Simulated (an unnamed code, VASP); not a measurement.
# Cd3Zn7Te7Se3 at 2 levels of theory: results, times and hardware

The system is an interface cell of composition Cd3Zn7Te7Se3. A run at the HSE06 level (20 atoms, 4×4×1 k mesh) took 38 s in the unnamed code, on one NVIDIA GB300 GPU and 8 threads of an Arm Neoverse V2.

Cell: 20 atoms, edges of 4.299, 4.299 and 30.284 Å, angles of 90°. Single point with forces, populations and analysis of states, run with the unnamed code. Settings: plane waves to 420 eV with PAW; a 4×4×1 k mesh; no spin polarisation. HSE06 took 38 s on one NVIDIA GB300 GPU and 8 threads of an Arm Neoverse V2. Result: gap 1.65 eV, largest force 0.038 eV/Å.

The cell is the same as above. Single point with forces and stress, computed with VASP 6.6.1. Settings: plane waves to 400 eV with PAW (Cd, Se, Te, Zn); a 6×6×1 k mesh; no spin polarisation; PBEsol with 1 MPI rank on an Intel Xeon. Result: gap 0.70 eV, largest force 0.026 eV/Å.

The HSE06 run was launched with `dft run in.yaml --threads 8 --pin off --max-ram 118750MiB --runs-dir r --events-out ev --progress --plain --backend cuda --devices 0,`.

Times are wall-clock times, each measured once on a shared host, where other jobs can slow it. Other jobs may have used the GPU too. The unnamed code was a development build of December 2026, and later builds may differ in speed. Gaps lie between the cell's highest filled and lowest empty level on the k mesh. Results belong to these settings; their convergence is not shown here.
